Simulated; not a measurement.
# What PBE and CCSD(T) cost for CAgO

CAgO (SMILES [Ag+].[C-]#[O+]) has 3 atoms, and is taken here with a charge of +1 and with spin multiplicity 1. A run at the CCSD(T)/def2-TZVPPD level (133 basis functions) needed 8.5 s, on 2 threads of an Intel Xeon Platinum 8488C (Sapphire Rapids). Every run below took under ten seconds.

Neighbour distances: C–O 1.11 Å. No bond of normal length joins Ag and CO, which come within 3.20 Å. Single points, computed with an electronic-structure code. Settings: def2-TZVPPD (133 functions); core potential. Each one ran with 2 threads of an Intel Xeon Platinum 8488C (Sapphire Rapids).
- PBE-D4: 1.0 s; energy −259.94491 hartree
- r²SCAN-D4: 1.6 s; energy −260.04504 hartree
- B3LYP-D4: 1.2 s; energy −260.11912 hartree
- PBE0-D4: 0.95 s; energy −259.93352 hartree, HOMO–LUMO gap 6.20 eV
- ωB97M-V: 3.6 s; energy −259.98536 hartree
- CCSD(T) (2 frozen orbitals): 8.5 s; energy −259.66322 hartree, correlation energy −0.98293 hartree

At the same numerical settings on the same kind of machine, r²SCAN-D4 took about 1.6 times as long as PBE-D4, ωB97M-V about 3.6 times and CCSD(T) about 8.5 times. No ratio to PBE-D4 is drawn for PBE0-D4, because of a very short run.

The CCSD(T) run was launched with `dft run in.yaml --threads 2 --pin off --events-out ev --progress --plain --max-ram 5222MiB`.

Times are wall-clock times, each measured once on a shared host, where other jobs can slow it. The program was a development build of December 2026, and later builds may differ in speed. Unless noted, its times include a search for a lower state from other starts. The results hold for the settings shown, and need not be converged.
